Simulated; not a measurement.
# The cost of calculations on GeTe2

GeTe2 has 3 atoms, and is taken here as neutral and with spin multiplicity 5, which need not be its ground state. A run at the RPA@PBE/def2-TZVP level (148 basis functions) needed 6.0 s, on 4 threads of an Arm Neoverse V1, building on an earlier run. Every run below took under a minute.

Neighbour distances: Ge–Te 2.56 Å. Single points, computed with an electronic-structure code. Settings: unrestricted; no search from other starts. Each one ran with 4 threads of an Arm Neoverse V1.

| Method | Basis | Energy (hartree) | Correlation energy (hartree) | Wall time | Notes |
| --- | --- | --- | --- | --- | --- |
| BLYP-D4 | def2-TZVP (148 functions) | −2613.00394 | – | 2.8 s | core potential; started from an earlier run |
| PBE-D4 | def2-TZVP (148 functions) | −2612.71508 | – | 2.7 s | core potential; started from an earlier run |
| B97M-V | def2-TZVP (148 functions) | −2612.61098 | – | 11 s | core potential; started from an earlier run |
| r²SCAN-D4 | def2-TZVP (148 functions) | −2613.23305 | – | 7.0 s | core potential; started from an earlier run |
| HF | STO-3G (72 functions) | −15145.99542 | – | 2.5 s |  |
| CAM-B3LYP-D4 | def2-TZVP (148 functions) | −2613.12637 | – | 10 s | core potential; started from an earlier run |
| PBE0-D4 | def2-TZVP (148 functions) | −2612.79207 | – | 5.5 s | core potential; started from an earlier run |
| r²SCAN0-D4 | def2-TZVP (148 functions) | −2613.15430 | – | 12 s | core potential; started from an earlier run |
| PBE-QIDH | def2-TZVP (148 functions) | −2612.11557 | – | 18 s | 17 frozen orbitals; core potential; started from an earlier run |
| MP2 | def2-TZVP (148 functions) | −2610.45639 | −1.08766 | 6.5 s | 17 frozen orbitals; core potential; started from an earlier run |
| RPA@PBE | def2-TZVP (148 functions) | −2610.76604 | −1.46071 | 6.0 s | 17 frozen orbitals; core potential; started from an earlier run |

No ratio to PBE-D4/def2-TZVP is drawn for the higher levels, because of a start from an earlier run.

The RPA@PBE/def2-TZVP run was launched with `dft run in.yaml --threads 4 --pin off --events-out ev --progress --plain --max-ram 3916MiB`.

Times are wall-clock times, each measured once on a shared host, where other jobs can slow it. The times of the program are those of a development build of December 2026. Results belong to these settings; their convergence is not shown here.
